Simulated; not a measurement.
# Timings for GeH6O3: PBE, CCSD(T) and more

GeH6O3 has 10 atoms, and is taken here as neutral and with spin multiplicity 1. A run at the CCSD(T)/def2-TZVPP level (225 basis functions) finished in 2.7 min, on 4 threads of an Arm Neoverse V2.

Neighbour distances: Ge–O 1.80 Å, O–O 1.43 Å, Ge–H 1.52 to 1.54 Å, O–H 0.96 to 0.98 Å. No bond of normal length joins GeH4O and H2O2, which come within 1.80 Å. The geometry need not be a minimum. Single points, run with an electronic-structure code. Each run used 4 threads of an Arm Neoverse V2.

| Method | Basis | Energy (hartree) | Correlation energy (hartree) | HOMO–LUMO gap (eV) | Wall time | Notes |
| --- | --- | --- | --- | --- | --- | --- |
| LDA | def2-TZVPP (225 functions) | −2301.49249 | – | – | 0.95 s |  |
| PBE-D4 | def2-TZVPP (225 functions) | −2305.75344 | – | – | 1.6 s |  |
| B97M-V | def2-TZVPP (225 functions) | −2305.84630 | – | – | 6.0 s |  |
| r²SCAN-D4 | def2-TZVPP (225 functions) | −2306.18369 | – | – | 3.3 s |  |
| HF | STO-3G (39 functions) | −2276.69315 | – | – | 0.15 s |  |
| B3LYP-D4 | def2-TZVPP (225 functions) | −2306.36737 | – | – | 2.1 s |  |
| PBE0-D4 | def2-TZVPP (225 functions) | −2305.80180 | – | 7.40 | 2.3 s |  |
| ωB97M-V | def2-TZVPP (225 functions) | −2306.10740 | – | – | 7.0 s |  |
| B2PLYP | def2-TZVPP (225 functions) | −2305.78739 | – | – | 4.6 s | 12 frozen orbitals |
| MP2 | def2-QZVPP (440 functions) | −2304.84732 | −1.33571 | – | 19 s | 12 frozen orbitals |
| RPA@PBE | def2-TZVPP (225 functions) | −2304.97045 | −1.57832 | – | 4.4 s | 12 frozen orbitals |
| CCSD(T) | def2-TZVPP (225 functions) | −2304.52803 | −1.06942 | – | 2.7 min | 12 frozen orbitals |

On like hardware and at like settings, B2PLYP/def2-TZVPP took about 2.8 times as long as PBE-D4/def2-TZVPP, RPA@PBE/def2-TZVPP about 2.7 times and CCSD(T)/def2-TZVPP about 100 times. No ratio to PBE-D4/def2-TZVPP is drawn for MP2/def2-QZVPP, since the runs differ in settings.

The CCSD(T)/def2-TZVPP run was launched with `dft run in.yaml --threads 4 --pin off --events-out ev --progress --plain --max-ram 9574MiB`.

Times are wall-clock times, each measured once on a host shared with other jobs, which makes it rough. The program was a development build of December 2026, and later builds may differ in speed. Unless noted, its times include a search for a lower state from other starts. Results belong to these settings; their convergence is not shown here.
